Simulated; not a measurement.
How long does CCSD(T) take for CH6N2Si?

CH6N2Si (SMILES NC1N[SiH2]1) has 10 atoms, and is taken here as neutral and with spin multiplicity 1. A run at the CCSD(T)/def2-TZVPP level (219 basis functions) needed 98 s, on 2 threads of an Arm Neoverse V1. Every run below took under five minutes.

Neighbour distances include: Si–N 1.72 Å, Si–C 1.84 Å, C–N 1.42 to 1.50 Å, Si–H 1.48 Å. Single points, computed with an electronic-structure code. Each run used 2 threads of an Arm Neoverse V1.

Method     Basis                       Energy (hartree)  Correlation energy (hartree)  HOMO–LUMO gap (eV)  Dipole (D)  Wall time  Notes
LDA        def2-TZVPP (219 functions)  −438.30578        –                             4.47                –           1.6 s
BLYP-D4    def2-TZVPP (219 functions)  −440.69595        –                             4.50                –           2.6 s
B97M-V     def2-TZVPP (219 functions)  −440.64885        –                             5.09                –           13 s
r²SCAN-D4  def2-TZVPP (219 functions)  −440.63071        –                             5.10                1.07        7.0 s      also forces
HSE06-D4   def2-TZVPP (219 functions)  −440.43516        –                             5.92                –           3.9 s
PBE0-D4    def2-TZVPP (219 functions)  −440.45022        –                             6.69                –           3.5 s
ωB97X-V    def2-TZVPP (219 functions)  −440.64920        –                             11.03               –           10 s
PBE-QIDH   def2-TZVPP (219 functions)  −440.33626        –                             –                   –           7.0 s      8 frozen orbitals
MP2        def2-QZVPP (421 functions)  −439.99583        −0.76486                      –                   –           25 s       8 frozen orbitals
RPA@PBE    def2-TZVPP (219 functions)  −440.34351        −1.17720                      –                   –           6.5 s      8 frozen orbitals
CCSD(T)    def2-TZVPP (219 functions)  −439.99344        −0.77912                      –                   –           98 s       8 frozen orbitals

On like hardware and at like settings, PBE-QIDH/def2-TZVPP took about 4.5 times as long as LDA/def2-TZVPP, RPA@PBE/def2-TZVPP about 4.2 times and CCSD(T)/def2-TZVPP about 63 times. No ratio to LDA/def2-TZVPP is drawn for r²SCAN-D4/def2-TZVPP or MP2/def2-QZVPP, since the runs differ in settings.

The CCSD(T)/def2-TZVPP run was launched with:
    dft run in.yaml --threads 2 --pin off --events-out ev --progress --plain --max-ram 4352MiB

Times are wall-clock times, each measured once on a host shared with other jobs, which makes it rough. The program was a development build of December 2026, and later builds may differ in speed. Unless noted, its times include a search for a lower state from other starts. The results hold for the settings shown, and need not be converged.
